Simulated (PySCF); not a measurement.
# C3H4FO2 at 2 levels of theory: results, times and hardware

C3H4FO2 (SMILES O=C([O-])CCF) has 10 atoms, and is taken here with a charge of −1 and with spin multiplicity 1. An NMR calculation at the PBE0/pcSseg-1 level (122 basis functions) needed 11 s in PySCF, on 1 thread of an Arm Neoverse V2. Every run below took under a minute.

Neighbour distances: C–F 1.41 Å, C–O 1.23 Å, C–C 1.50 to 1.61 Å, C–H 1.09 Å. NMR calculations, run with PySCF 2.14.0 (with in-house routines). Settings: density fitting. Each one ran with 1 thread of an Arm Neoverse V2.
- B97-D (6-31++G**, 132 functions; continuum solvent, water): 7.6 s; mean C shielding 97.8 ppm, mean H shielding 27.99 ppm, HOMO–LUMO gap 5.04 eV
- PBE0 (pcSseg-1, 122 functions; also field gradients and fields on a grid): 11 s; mean C shielding 84.4 ppm, mean H shielding 28.21 ppm, HOMO–LUMO gap 7.32 eV

No cost ratio is given, since the runs differ in settings.

Each time is the wall time of a single run on a shared host, where other jobs can slow it. Results belong to these settings; their convergence is not shown here.
